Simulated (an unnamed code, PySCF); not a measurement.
# C4H11BSi: results and run times by method

C4H11BSi (SMILES C=C(C)B(C)[SiH3]) has 17 atoms, and is taken here as neutral and with spin multiplicity 1.

Neighbour distances include: B–Si 1.97 Å, C–C 1.34 to 1.51 Å, B–C 1.56 to 1.58 Å, Si–H 1.47 Å. Single points, run with the unnamed code. Hardware for each run: 4 threads of an Arm Neoverse V2.
- r²SCAN-D4 (def2-SVP, 143 functions; no search from other starts): 1.5 s; energy −472.97842 hartree
- HF (STO-3G, 45 functions): 0.16 s; energy −465.97507 hartree

No ratio is drawn from the two times, since the runs differ in settings.

Another geometry was used too. Neighbour distances include: B–Si 1.97 Å, C–C 1.34 to 1.51 Å, B–C 1.56 to 1.58 Å, Si–H 1.47 to 1.48 Å. NMR calculation with field gradients, run with PySCF 2.14.0 (with in-house routines). Settings: pcSseg-1 (164 functions); density fitting; PBE0. Result: mean C shielding 99.4 ppm, mean H shielding 28.69 ppm, HOMO–LUMO gap 5.53 eV.

The r²SCAN-D4/def2-SVP run was launched with `dft run input.yaml --threads 4 --pin off --max-ram 7830MiB --events-out events.jsonl --progress --plain --runs-dir runs`.

Each time is the wall time of a single run on a shared host, where other jobs can slow it. The unnamed code was a development build of December 2026, and later builds may differ in speed. Unless noted, its times include a search for a lower state from other starts. Results belong to these settings; their convergence is not shown here.
